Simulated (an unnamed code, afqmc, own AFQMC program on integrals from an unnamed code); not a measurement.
# The cost of calculations on C2H6OSW

C2H6OSW has 11 atoms, and is taken here as neutral and with spin multiplicity 1. A run at the CCSD(T)/def2-QZVPP level (502 basis functions) needed 99 s in the unnamed code, on one NVIDIA H100 GPU and 1 thread of an AMD EPYC 7R13 (Zen 3).

Neighbour distances include: W–S 2.11 Å, W–O 1.84 Å, W–C 2.04 Å, C–O 1.40 Å. Single points, computed with the unnamed code. Settings: core potential. Each one ran with one NVIDIA H100 GPU and 1 thread of an AMD EPYC 7R13 (Zen 3).

| Method | Basis | Energy (hartree) | Correlation energy (hartree) | Wall time | Notes |
| --- | --- | --- | --- | --- | --- |
| PBE | def2-TZVP (206 functions) | −620.12870 | – | 6.5 s | unrestricted |
| r²SCAN | def2-TZVP (206 functions) | −620.36948 | – | 12 s | unrestricted |
| HF | def2-SVP (122 functions) | −617.77498 | – | 7.0 s | unrestricted |
| B3LYP | def2-TZVP (206 functions) | −620.49219 | – | 6.5 s | unrestricted |
| PBE0 | def2-TZVP (206 functions) | −620.10977 | – | 9.5 s | unrestricted |
| ωB97M-V | def2-TZVP (206 functions) | −620.25050 | – | 15 s | unrestricted |
| B2PLYP | def2-TZVP (206 functions) | −619.98933 | – | 12 s | 12 frozen orbitals; unrestricted |
| CCSD(T) | def2-TZVPP (275 functions) | −619.17863 | −1.06394 | 13 s | 12 frozen orbitals |
| CCSD(T) | def2-QZVPP (502 functions) | −619.25938 | −1.12474 | 99 s | 12 frozen orbitals |

No ratio to PBE/def2-TZVP is drawn for the higher levels, because of different settings or searches for a lower state. ⟨S²⟩ of the unrestricted determinant reaches 0.56, against 0.00 for a pure spin state.

The geometry is the same as above. Single point, computed with afqmc (an in-house AFQMC program). Settings: def2-SVP (122 functions); unrestricted; 32 correlated electrons; integrals made beforehand. AFQMC/CISD (phaseless, with the CISD trial state; statistical error 0.82 millihartree) result: energy −618.63421 hartree.

The CCSD(T)/def2-QZVPP run was launched with `dft run in.yaml --threads 1 --pin off --events-out ev --progress --plain --max-ram 24576MiB --backend cuda --devices 0, --max-vram 18GiB`.

Each time is the wall time of a single run on a shared host, where other jobs can slow it. Other jobs may have used the GPU too. The times of the unnamed code are those of a development build of December 2026. Unless noted, its times include a search for a lower state from other starts. Results belong to these settings; their convergence is not shown here.
